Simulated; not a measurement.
# Cd3AsI3 at 2 levels of theory: results, times and hardware

The system is a crystal of composition Cd3AsI3. A relaxation of cell and atoms at the r²SCAN+rVV10 level (7 atoms, 6×6×4 k mesh) needed 4.2 min, on 4 threads of an Arm Neoverse V1. Every run below took under five minutes.

Starting cell: 7 atoms, space group Cm, edges of 7.789, 7.789 and 7.812 Å, angles of 100.7°, 100.7° and 33.4°, 36.60 Å³ per atom. Relaxation of cell and atoms, run with an electronic-structure code. Settings: plane waves to 500 eV with PAW; a 6×6×4 k mesh; no spin polarisation. r²SCAN+rVV10 took 4.2 min on 4 threads of an Arm Neoverse V1. Result: relaxed volume 36.63 Å³/atom, gap 1.26 eV.

Starting cell: 7 atoms, space group Cm, edges of 7.911, 7.911 and 7.914 Å, angles of 98.4°, 98.4° and 33.1°, 38.24 Å³ per atom. Relaxation of cell and atoms, run with an electronic-structure code. Settings: plane waves to 420 eV with PAW; a 6×6×4 k mesh; no spin polarisation. PBEsol took 3.6 min on 4 threads of an Arm Neoverse V1. Result: relaxed volume 36.60 Å³/atom, gap 0.79 eV.

The r²SCAN+rVV10 run was launched with `dft run input.yaml --threads 4 --pin off --max-ram 4608MiB --backend cpu --events-out ev --progress --plain --runs-dir out`.

Each time is the wall time of a single run on a shared host, where other jobs can slow it. The times of the program are those of a development build of December 2026. Gaps are read on the k mesh, which can miss the band edges. The results hold for the settings shown, and need not be converged.
